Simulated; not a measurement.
# The cost of calculations on C4H9FOS

C4H9FOS (SMILES CCC(F)S(C)=O) has 16 atoms, and is taken here as neutral and with spin multiplicity 1. A run at the CCSD(T)/def2-SVP level (147 basis functions) took 32 s, on 4 threads of an Arm Neoverse V2. Every run below took under a minute.

Neighbour distances include: S–O 1.50 Å, C–S 1.81 to 1.86 Å, C–F 1.37 Å, C–C 1.50 to 1.52 Å. Single points, run with an electronic-structure code. Each run used 4 threads of an Arm Neoverse V2.
- MP2 (def2-TZVPP, 354 functions; 11 frozen orbitals): 8.4 s; energy −730.01382 hartree, correlation energy −1.36741 hartree
- CCSD(T) (def2-SVP, 147 functions; 11 frozen orbitals): 32 s; energy −729.26555 hartree, correlation energy −1.17870 hartree

No cost ratio is given, since the runs differ in settings.

Another geometry was used too. Neighbour distances include: S–O 1.46 Å, C–S 1.84 to 1.89 Å, C–F 1.37 Å, C–C 1.52 Å. Single point, run with an electronic-structure code. Settings: def2-SVP (147 functions); no search from other starts. r²SCAN-D4 took 2.0 s on 4 threads of an Arm Neoverse V2. Result: energy −730.46642 hartree.

The CCSD(T)/def2-SVP run was launched with `dft run input.yaml --threads 4 --pin off --max-ram 7830MiB --events-out events.jsonl --progress --plain --runs-dir runs`.

Times are wall-clock times, each measured once on a shared host, where other jobs can slow it. The times of the program are those of a development build of December 2026. Unless noted, its times include a search for a lower state from other starts. The results hold for the settings shown, and need not be converged.
